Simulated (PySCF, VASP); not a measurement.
# Timings for Li2: G₀W₀@PBE0 and more

The system is Li2 in a periodic box. A run at the G₀W₀@PBE0 level (2 atoms, 1×1×1 k mesh) finished in 4.7 s in PySCF, on 2 threads of an Intel Xeon at 2.7 GHz, building on an earlier run.

Cell: 2 atoms, edges of 9.000, 9.000 and 12.000 Å, angles of 90°. Single points, run with PySCF 2.14.0. Settings: Gaussian basis 6-31g* (all-electron); a 1×1×1 k mesh; no spin polarisation; integrals read from an earlier run. Each run used 2 threads of an Intel Xeon at 2.7 GHz.
- RPA@PBE (time includes a second solve with a finite-size correction): 7.0 s; correlation energy −0.770 eV/atom
- G₀W₀@PBE0: 4.7 s; gap 4.81 eV

No cost ratio is given, because of a start from an earlier run. The 4.81 eV of G₀W₀@PBE0 is a quasiparticle gap; its starting point has 2.63 eV.

Cell: 2 atoms, edges of 9.000, 9.000 and 12.000 Å, angles of 90°. Its atoms' positions may differ from those above. Single point with forces and stress, computed with VASP 6.6.1. Settings: plane waves to 520 eV with PAW (Li_sv); a 1×1×1 k mesh; no spin polarisation. PBE result: gap 1.48 eV, largest force 0.108 eV/Å.

The G₀W₀@PBE0 run was launched with `OMP_NUM_THREADS=2 python -u run.py > log`.

Each time is the wall time of a single run on a host shared with other jobs, which makes it rough. Gaps lie between the cell's highest filled and lowest empty level on the k mesh. Results belong to these settings; their convergence is not shown here.
